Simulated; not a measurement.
# The cost of calculations on FeSi63C64

The system is a supercell of composition FeSi63C64 with a charge of +1 per cell. A run at the HSE06 level (128 atoms, 1×1×1 shifted k mesh) needed 73 s, on one NVIDIA H100 GPU and 4 threads of an AMD EPYC 7R13 (Zen 3), building on an earlier run.

Cell: 128 atoms, edges of 12.388 Å, angles of 60°, 10.50 Å³ per atom. Single points with forces, run with an electronic-structure code. Settings: spin-polarised; total moment held. Each one ran with one NVIDIA H100 GPU and 4 threads of an AMD EPYC 7R13 (Zen 3).
- PBE (plane waves to 420 eV with PAW (an earlier set); 2×2×2 shifted mesh; started from an earlier run; also populations, field gradients and analysis of states): 30 s; gap 0.03 eV, largest force 0.283 eV/Å, net moment 1.00 μB
- r²SCAN (plane waves to 500 eV with PAW (an earlier set); 2×2×2 shifted mesh): 19 s; gap 0.63 eV, largest force 0.098 eV/Å, net moment 1.00 μB
- HSE06 (plane waves to 420 eV with PAW (an earlier set); 1×1×1 shifted mesh; started from an earlier run; also populations, field gradients and analysis of states): 73 s; largest force 0.318 eV/Å

No ratio to PBE is drawn for r²SCAN or HSE06, since the runs differ in settings. At one k point in this cell, the results of HSE06 may be off.

Times are wall-clock times, each measured once on a host shared with other jobs, which makes it rough. Other jobs may have used the GPU too. The program was a development build of December 2026, and later builds may differ in speed. With spin, its times can include a search for a lower state. Gaps lie between the cell's highest filled and lowest empty level on the k mesh. Some runs may not have reached the lowest state. Results belong to these settings; their convergence is not shown here.
